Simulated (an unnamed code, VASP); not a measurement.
# FeGe: results and run times by method

The system is a crystal of composition FeGe. A relaxation of cell and atoms at the r²SCAN level (2 atoms, 14×14×14 k mesh) needed 16 min in VASP, with 1 MPI rank on a virtual AMD Turin.

Starting cell: 2 atoms, space group Pm-3m, edges of 2.770 Å, angles of 90°, 10.63 Å³ per atom. Relaxation of cell and atoms, run with VASP 6.6.1. Further output: populations. Settings: plane waves to 600 eV with PAW (Fe, Ge_d); a 14×14×14 k mesh; spin-polarised. r²SCAN took 16 min with 1 MPI rank on a virtual AMD Turin. Result: relaxed volume 11.69 Å³/atom, no gap.

The time of r²SCAN includes a first step with PBE, which took 64 s. A busy host probably lengthened the run of r²SCAN.

Starting cell: 2 atoms, space group Pm-3m, edges of 3.403 Å, angles of 90°, 19.71 Å³ per atom. Relaxation of cell and atoms, run with the unnamed code. Further output: populations. Settings: plane waves to 420 eV with PAW; a 6×6×6 k mesh; spin-polarised; PBE. Result: relaxed volume 12.18 Å³/atom, no gap, net moment 0.06 μB.

Each step of the r²SCAN run was launched with `mpirun -np 1 vasp_std > vasp.out`.

Each time is the wall time of a single run on a host shared with other jobs, which makes it rough. Some runs may not have reached the lowest state. Results belong to these settings; their convergence is not shown here.
